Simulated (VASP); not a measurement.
# What PBEsol and r²SCAN cost for CaY3

The system is a crystal of composition CaY3. A relaxation of cell and atoms at the r²SCAN level (4 atoms, 4×4×4 k mesh) took 11 min in VASP, with 1 MPI rank on an AMD EPYC (Zen 5).

Starting cell: 4 atoms, space group Pm-3m, edges of 5.470 Å, angles of 90°, 40.92 Å³ per atom. Relaxation of cell and atoms, run with VASP 6.6.1. Settings: plane waves to 550 eV with PAW (Ca_sv, Y_sv); a 4×4×4 k mesh; no spin polarisation. r²SCAN took 11 min with 1 MPI rank on an AMD EPYC (Zen 5). Result: relaxed volume 35.09 Å³/atom, no gap.

The time of r²SCAN includes a first relaxation with PBE, which took 2.8 min.

Another cell: 4 atoms, space group Pm-3m, edges of 5.057 Å, angles of 90°, 32.34 Å³ per atom. Single point, run with VASP 6.6.1. Settings: plane waves to 500 eV with PAW (Ca_sv, Y_sv); a 5×5×5 k mesh; no spin polarisation. PBEsol took 38 s with 1 MPI rank on an AMD EPYC (Zen 5). Result: no gap, pressure −0.1 GPa.

Each step of the r²SCAN run was launched with `mpirun -np 1 vasp_std > vasp.out`.

Times are wall-clock times, each measured once on a shared host, where other jobs can slow it. Results belong to these settings; their convergence is not shown here.
